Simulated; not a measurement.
# How long does HSE06 take for In31GeP32?

The system is a supercell of composition In31GeP32 with a charge of −1 per cell. A run at the HSE06 level (64 atoms, 1×1×1 shifted k mesh) needed 47 s, on one NVIDIA GB300 GPU and 8 threads of an Arm Neoverse V2.

Cell: 64 atoms, edges of 11.756 Å, angles of 90°, 25.39 Å³ per atom. Single point with forces, populations and analysis of states, run with an electronic-structure code. Settings: plane waves to 420 eV with PAW; a 1×1×1 shifted k mesh; no spin polarisation; symmetry off. HSE06 took 47 s on one NVIDIA GB300 GPU and 8 threads of an Arm Neoverse V2. Result: gap 0.79 eV, largest force 0.264 eV/Å.

Starting cell: 64 atoms, edges of 11.756 Å, angles of 90°, 25.39 Å³ per atom. Its atoms' positions may differ from those above. Relaxation of the atoms, run with an electronic-structure code. Further output: populations. Settings: plane waves to 420 eV with PAW; a 1×1×1 shifted k mesh; no spin polarisation; symmetry off. PBEsol took 6.7 s on one NVIDIA GB300 GPU and 8 threads of an Arm Neoverse V2. Result: gap 0.45 eV.

The HSE06 run was launched with `dft run in.yaml --threads 8 --pin off --max-ram 118750MiB --runs-dir r --events-out ev --progress --plain --backend cuda --devices 0,`.

Each time is the wall time of a single run on a shared host, where other jobs can slow it. Other jobs may have used the GPU too. The times of the program are those of a development build of December 2026. Gaps lie between the cell's highest filled and lowest empty level on the k mesh. Results belong to these settings; their convergence is not shown here.
